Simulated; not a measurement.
# What PBEsol and r²SCAN cost for FeGa47O72

The system is a supercell of composition FeGa47O72. A run at the r²SCAN level (120 atoms, 1×1×1 shifted k mesh) took 16 s, on one NVIDIA GB300 GPU and 8 threads of an Arm Neoverse V2.

Cell: 120 atoms, edges of 12.277, 9.142 and 11.621 Å, angles of 90°, 103.7° and 90°, 10.56 Å³ per atom. Single point with forces, populations and analysis of states, run with an electronic-structure code. Settings: plane waves to 500 eV with PAW; a 1×1×1 shifted k mesh; spin-polarised; symmetry off. r²SCAN took 16 s on one NVIDIA GB300 GPU and 8 threads of an Arm Neoverse V2. Result: gap 2.55 eV, net moment 5.00 μB.

Starting cell: 120 atoms, edges of 12.277, 9.142 and 11.621 Å, angles of 90°, 103.7° and 90°, 10.56 Å³ per atom. Its atoms' positions may differ from those above. Relaxation of the atoms, run with an electronic-structure code. Further output: populations. Settings: plane waves to 420 eV with PAW; a 1×1×1 shifted k mesh; spin-polarised; symmetry off. PBEsol took 20 s on one NVIDIA GB300 GPU and 8 threads of an Arm Neoverse V2. Result: gap 1.03 eV, net moment 5.00 μB.

The r²SCAN run was launched with `dft run in.yaml --threads 8 --pin off --max-ram 118750MiB --runs-dir r --events-out ev --progress --plain --backend cuda --devices 0,`.

Times are wall-clock times, each measured once on a shared host, where other jobs can slow it. Other jobs may have used the GPU too. The times of the program are those of a development build of December 2026. With spin, its times can include a search for a lower state. Gaps lie between the cell's highest filled and lowest empty level on the k mesh. Results belong to these settings; their convergence is not shown here.
